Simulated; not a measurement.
# CH8BF3Si3 at 3 levels of theory: results, times and hardware

CH8BF3Si3 (SMILES B[SiH]([SiH3])[SiH2]C(F)(F)F) has 16 atoms, and is taken here as neutral and with spin multiplicity 1. A run at the CCSD(T)/def2-SVP level (164 basis functions) needed 77 s, on 2 threads of an Intel Xeon at 2.7 GHz.

Neighbour distances include: Si–Si 2.35 to 2.36 Å, Si–C 1.94 Å, B–Si 2.00 Å, C–F 1.34 to 1.35 Å. Single points, computed with an electronic-structure code. Each one ran with 2 threads of an Intel Xeon at 2.7 GHz.
- MP2 (def2-TZVPP, 393 functions; 20 frozen orbitals): 26 s; energy −1233.84957 hartree, correlation energy −1.37124 hartree
- CCSD(T) (def2-SVP, 164 functions; 20 frozen orbitals): 77 s; energy −1232.89618 hartree, correlation energy −1.17096 hartree

No cost ratio is given, since the runs differ in settings.

Another geometry was used too. Neighbour distances include: Si–Si 2.34 to 2.36 Å, Si–C 1.95 Å, B–Si 1.94 Å, C–F 1.35 to 1.36 Å. Single point, computed with an electronic-structure code. Settings: def2-SVP (164 functions); no search from other starts. r²SCAN-D4 took 3.9 s on 2 threads of an Intel Xeon at 2.7 GHz. Result: energy −1234.93185 hartree, HOMO–LUMO gap 4.10 eV.

The CCSD(T)/def2-SVP run was launched with `dft run input.yaml --threads 2 --pin off --max-ram 5220MiB --events-out events.jsonl --progress --plain --runs-dir runs`.

Times are wall-clock times, each measured once on a host shared with other jobs, which makes it rough. The times of the program are those of a development build of December 2026. Unless noted, its times include a search for a lower state from other starts. The results hold for the settings shown, and need not be converged.
